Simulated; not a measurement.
# Timings for C3H8BrGaO: r²SCAN, CCSD(T) and more

C3H8BrGaO has 14 atoms, and is taken here as neutral and with spin multiplicity 1. A run at the CCSD(T)/def2-SVP level (160 basis functions) took 6.6 min, on 2 threads of an AMD EPYC (Zen 3). Every run below took under ten minutes.

Neighbour distances include: Ga–Br 2.91 Å, C–Br 2.01 Å, Ga–C 2.00 to 2.01 Å, C–O 1.40 to 1.41 Å. Single points, computed with an electronic-structure code. Hardware for each run: 2 threads of an AMD EPYC (Zen 3).

| Method | Basis | Energy (hartree) | Correlation energy (hartree) | Wall time | Notes |
| --- | --- | --- | --- | --- | --- |
| MP2 | def2-TZVPP (332 functions) | −4690.09253 | −1.26846 | 78 s | 22 frozen orbitals |
| CCSD(T) | def2-SVP (160 functions) | −4689.16810 | −1.13163 | 6.6 min | 22 frozen orbitals |

No ratio is drawn from the two times, since the runs differ in settings.

Another geometry was used too. Neighbour distances include: Ga–Br 2.63 Å, C–Br 2.01 Å, Ga–C 2.05 to 2.06 Å, C–O 1.40 to 1.42 Å. Single point, run with an electronic-structure code. Settings: def2-SVP (160 functions); no search from other starts. r²SCAN-D4 took 17 s on 2 threads of an AMD EPYC (Zen 3). Result: energy −4692.49406 hartree, HOMO–LUMO gap 4.14 eV.

The CCSD(T)/def2-SVP run was launched with `dft run input.yaml --threads 2 --pin off --max-ram 5220MiB --events-out events.jsonl --progress --plain --runs-dir runs`.

Each time is the wall time of a single run on a shared host, where other jobs can slow it. The program was a development build of December 2026, and later builds may differ in speed. Unless noted, its times include a search for a lower state from other starts. The results hold for the settings shown, and need not be converged.
